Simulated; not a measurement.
The cost of calculations on C2FLiS

C2FLiS has 5 atoms, and is taken here as neutral and with spin multiplicity 1. A run at the r²SCAN-D4/def2-SVP level (69 basis functions) needed 2.0 s, on 1 thread of an Arm Neoverse V1. Every run below took under ten seconds.

Neighbour distances: C–S 1.66 to 1.74 Å, C–C 1.46 Å, Li–F 1.64 Å, Li–C 2.08 to 2.10 Å. Single points, run with an electronic-structure code. Each one ran with 1 thread of an Arm Neoverse V1.

Method     Basis                    Energy (hartree)  Wall time  Notes
r²SCAN-D4  def2-SVP (69 functions)  −581.24214        2.0 s      no search from other starts
HF         STO-3G (29 functions)    −573.13692        0.22 s

No ratio is drawn from the two times, since the runs differ in settings.

The r²SCAN-D4/def2-SVP run was launched with:
    dft run input.yaml --threads 1 --pin off --max-ram 2610MiB --events-out events.jsonl --progress --plain --runs-dir runs

Times are wall-clock times, each measured once on a host shared with other jobs, which makes it rough. The program was a development build of December 2026, and later builds may differ in speed. Unless noted, its times include a search for a lower state from other starts. The results hold for the settings shown, and need not be converged.
